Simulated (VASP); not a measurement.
# The cost of calculations on CsIn2

The system is a crystal of composition CsIn2. A run at the HSE06 level (3 atoms, 3×3×3 k mesh) finished in 8.4 min in VASP, with 1 MPI rank on an Intel Xeon Platinum 8259CL (Cascade Lake). Every run below took under ten minutes.

Cell: 3 atoms, space group Fm-3m, edges of 5.004 Å, angles of 60°, 29.54 Å³ per atom. Single points, run with VASP 6.6.1. Settings: no spin polarisation.

| Method | Basis | k mesh | Gap (eV) | Pressure (GPa) | Wall time | Hardware |
| --- | --- | --- | --- | --- | --- | --- |
| PBE | PAW (Cs_sv, In_d), 500 eV | 8×8×8 | none | 16.1 | 52 s | 1 MPI rank, Intel Xeon |
| HSE06 | PAW (Cs_sv, In_d), 400 eV | 3×3×3 | none | 15.9 | 8.4 min | 1 MPI rank, Intel Xeon Platinum 8259CL (Cascade Lake) |

No ratio is drawn from the two times, since the runs differ in hardware and settings. The time of HSE06 includes a first step with PBE, which took 9.2 s.

Each step of the HSE06 run was launched with `mpirun -np 1 vasp_std > vasp.out`.

Each time is the wall time of a single run on a host shared with other jobs, which makes it rough. The 3×3×3 mesh is coarse, and a denser one would cost more. The results hold for the settings shown, and need not be converged.
